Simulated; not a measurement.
# C2H9N3: results and run times by method

C2H9N3 (SMILES NCNCN) has 14 atoms, and is taken here as neutral and with spin multiplicity 1. A run at the CCSD(T)/def2-TZVPP level (281 basis functions) took 4.9 min, on 4 threads of an Arm Neoverse V1. Every run below took under ten minutes.

Neighbour distances: C–N 1.44 to 1.46 Å, N–H 1.01 to 1.02 Å, C–H 1.10 Å. Single points, computed with an electronic-structure code. Hardware for each run: 4 threads of an Arm Neoverse V1.

| Method | Basis | Energy (hartree) | Correlation energy (hartree) | HOMO–LUMO gap (eV) | Dipole (D) | Wall time | Notes |
| --- | --- | --- | --- | --- | --- | --- | --- |
| PBE-D4 | def2-TZVPP (281 functions) | −245.66729 | – | 5.30 | 1.84 | 2.7 s | also forces |
| r²SCAN-D4 | def2-TZVPP (281 functions) | −245.82682 | – | 6.31 | 1.87 | 4.9 s | also forces |
| PBE0-D4 | def2-TZVPP (281 functions) | −245.68963 | – | 7.55 | – | 2.9 s |  |
| ωB97M-V | def2-TZVPP (281 functions) | −245.85733 | – | 11.34 | 1.88 | 12 s | also forces |
| ωB97X-V | def2-TZVPP (281 functions) | −245.89558 | – | 11.87 | – | 8.0 s |  |
| B2PLYP | def2-TZVPP (281 functions) | −245.76143 | – | – | – | 6.0 s | 5 frozen orbitals |
| MP2 | def2-QZVPP (555 functions) | −245.47665 | −1.06067 | – | – | 36 s | 5 frozen orbitals |
| CCSD(T) | def2-TZVPP (281 functions) | −245.47790 | −1.07409 | – | – | 4.9 min | 5 frozen orbitals |

On like hardware and at like settings, r²SCAN-D4/def2-TZVPP took about 1.8 times as long as PBE-D4/def2-TZVPP, and ωB97M-V/def2-TZVPP about 4.3 times. No ratio to PBE-D4/def2-TZVPP is drawn for the other higher levels, since the runs differ in settings.

The CCSD(T)/def2-TZVPP run was launched with `dft run in.yaml --threads 4 --pin off --events-out ev --progress --plain --max-ram 10444MiB`.

Times are wall-clock times, each measured once on a shared host, where other jobs can slow it. The times of the program are those of a development build of December 2026. Unless noted, its times include a search for a lower state from other starts. Results belong to these settings; their convergence is not shown here.
